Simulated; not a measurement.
# The cost of calculations on Si3N2

The system is a crystal of composition Si3N2. A run at the r²SCAN level (10 atoms, 12×12×2 k mesh) took 26 s, on 1 thread of an Arm Neoverse V1. Every run below took under five minutes.

Cell: 10 atoms, space group P-3m1, edges of 2.886, 2.886 and 19.776 Å, angles of 90°, 90° and 120°, 14.27 Å³ per atom. Single points with forces and stress, run with an electronic-structure code. Settings: a 12×12×2 k mesh; no spin polarisation. Each run used 1 thread of an Arm Neoverse V1.

| Method | Basis | Gap (eV) | Pressure (GPa) | Largest force (eV/Å) | Wall time | Notes |
| --- | --- | --- | --- | --- | --- | --- |
| PBE | PAW, 420 eV | none | 0.0 | 0.001 | 2.5 min | also bands on a path, DOS, Bader charges, populations and fields on a grid |
| r²SCAN | PAW, 500 eV | none | −3.2 | 0.410 | 26 s |  |

No cost ratio is given, since the runs differ in settings.

The r²SCAN run was launched with `dft run input.yaml --threads 1 --pin off --max-ram 2560MiB --backend cpu --events-out ev --progress --plain --runs-dir out`.

Times are wall-clock times, each measured once on a shared host, where other jobs can slow it. The times of the program are those of a development build of December 2026. The results hold for the settings shown, and need not be converged.
